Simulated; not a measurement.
# The cost of calculations on Be6Te6

The system is an interface cell of composition Be6Te6. A relaxation of the atoms and part of the cell at the r²SCAN level (12 atoms, 9×9×2 k mesh) took 12 s, on one NVIDIA H100 GPU and 2 threads of an AMD EPYC 7R13 (Zen 3). Every run below took under a minute.

Starting cell: 12 atoms, edges of 4.000, 4.000 and 19.598 Å, angles of 90°, 90° and 120°. Relaxation of the atoms and part of the cell, run with an electronic-structure code. Settings: plane waves to 500 eV with PAW (an earlier set); a 9×9×2 k mesh; no spin polarisation. r²SCAN took 12 s on one NVIDIA H100 GPU and 2 threads of an AMD EPYC 7R13 (Zen 3). Result: gap 2.56 eV.

Another structure of this composition, at the start: 12 atoms, edges of 4.005, 4.005 and 19.623 Å, angles of 90°, 90° and 120°. Relaxation of the atoms and part of the cell, computed with an electronic-structure code. Settings: plane waves to 600 eV with PAW (an earlier set); a 9×9×2 k mesh; no spin polarisation. PBE took 11 s on one NVIDIA H100 GPU and 2 threads of an AMD EPYC 7R13 (Zen 3). Result: gap 2.22 eV.

Each time is the wall time of a single run on a host shared with other jobs, which makes it rough. Other jobs may have used the GPU too. The times of the program are those of a development build of December 2026. Gaps lie between the cell's highest filled and lowest empty level on the k mesh. Results belong to these settings; their convergence is not shown here.
